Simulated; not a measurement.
# What PBE and CCSD(T) cost for FeGe

FeGe has 2 atoms, and is taken here with a charge of +1 and with spin multiplicity 4, which need not be its ground state. A run at the CCSD(T)/def2-SVP level (63 basis functions) needed 4.9 min, on 1 thread of an Arm Neoverse N1. Every run below took under ten minutes.

Neighbour distances: Fe–Ge 2.32 Å. Single points, computed with an electronic-structure code. Settings: unrestricted.

| Method | Basis | Energy (hartree) | Correlation energy (hartree) | Wall time | Hardware | Notes |
| --- | --- | --- | --- | --- | --- | --- |
| PBE | def2-SVP (63 functions) | −3339.42823 | – | 39 s | 1 thread, Arm Neoverse N1 |  |
| r²SCAN | def2-SVP (63 functions) | −3339.94419 | – | 2.4 min | 1 thread, Arm Neoverse N1 |  |
| HF | def2-SVP (63 functions) | −3337.09599 | – | 34 s | 1 thread, Arm Neoverse N1 |  |
| B3LYP | def2-SVP (63 functions) | −3340.04387 | – | 16 s | 1 thread, Arm Neoverse N1 |  |
| PBE0 | def2-SVP (63 functions) | −3339.47594 | – | 14 s | 1 thread, Arm Neoverse N1 |  |
| ωB97M-V | def2-SVP (63 functions) | −3339.76944 | – | 1.9 min | 1 thread, Arm Neoverse N1 |  |
| B2PLYP | def2-SVP (63 functions) | −3339.23452 | – | 76 s | 1 thread, Arm Neoverse N1 | 23 frozen orbitals |
| RPA@PBE | def2-SVP (63 functions) | −3337.40127 | −0.45717 | 43 s | 1 thread, Arm Neoverse N1 | 23 frozen orbitals |
| RPA@PBE | def2-TZVPP (112 functions) | −3337.95352 | −0.59247 | 14 s | 1 × NVIDIA H100 + 2 threads, AMD EPYC 7R13 (Zen 3) | 23 frozen orbitals |
| CCSD(T) | def2-SVP (63 functions) | −3337.29764 | −0.20165 | 4.9 min | 1 thread, Arm Neoverse N1 | 23 frozen orbitals |

No ratio to PBE/def2-SVP is drawn for the higher levels, because of different hardware or settings or searches for a lower state. ⟨S²⟩ of the unrestricted determinant reaches 5.19, against 3.75 for a pure spin state. The T1 diagnostic reaches 0.095, so coupled cluster is less dependable here than usual. A busy host probably lengthened the run of RPA@PBE/def2-TZVPP.

The CCSD(T)/def2-SVP run was launched with `dft run in.yaml --threads 1 --pin off --events-out ev --progress --plain --max-ram 2393MiB`.

Times are wall-clock times, each measured once on a shared host, where other jobs can slow it. Other jobs may have used the GPU too. The program was a development build of December 2026, and later builds may differ in speed. Unless noted, its times include a search for a lower state from other starts. Results belong to these settings; their convergence is not shown here.
